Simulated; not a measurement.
# CH3LiN: results and run times by method

CH3LiN has 6 atoms, and is taken here with a charge of −1 and with spin multiplicity 1. A run at the CCSD(T)/def2-TZVPPD level (147 basis functions) finished in 12 s, on 2 threads of an Arm Neoverse V2. Every run below took under a minute.

Neighbour distances: C–N 1.16 Å, Li–C 2.04 Å, Li–H 1.70 Å, H–H 0.76 Å. No bond of normal length joins CHLiN and H2, which come within 2.29 Å. Single points, run with an electronic-structure code. Settings: def2-TZVPPD (147 functions). Hardware for each run: 2 threads of an Arm Neoverse V2.

| Method | Energy (hartree) | Correlation energy (hartree) | HOMO–LUMO gap (eV) | Wall time | Notes |
| --- | --- | --- | --- | --- | --- |
| PBE-D4 | −102.07659 | – | – | 1.1 s |  |
| r²SCAN-D4 | −102.15547 | – | – | 1.9 s |  |
| B3LYP-D4 | −102.24883 | – | – | 1.4 s |  |
| PBE0-D4 | −102.08083 | – | 4.84 | 1.1 s |  |
| ωB97M-V | −102.17649 | – | – | 4.7 s |  |
| CCSD(T) | −102.01993 | −0.47763 | – | 12 s | 2 frozen orbitals |

With matching settings and hardware, r²SCAN-D4 took about 1.8 times as long as PBE-D4, ωB97M-V about 4.3 times and CCSD(T) about 11 times.

The CCSD(T) run was launched with `dft run in.yaml --threads 2 --pin off --events-out ev --progress --plain --max-ram 4352MiB`.

Times are wall-clock times, each measured once on a host shared with other jobs, which makes it rough. The times of the program are those of a development build of December 2026. Unless noted, its times include a search for a lower state from other starts. Results belong to these settings; their convergence is not shown here.
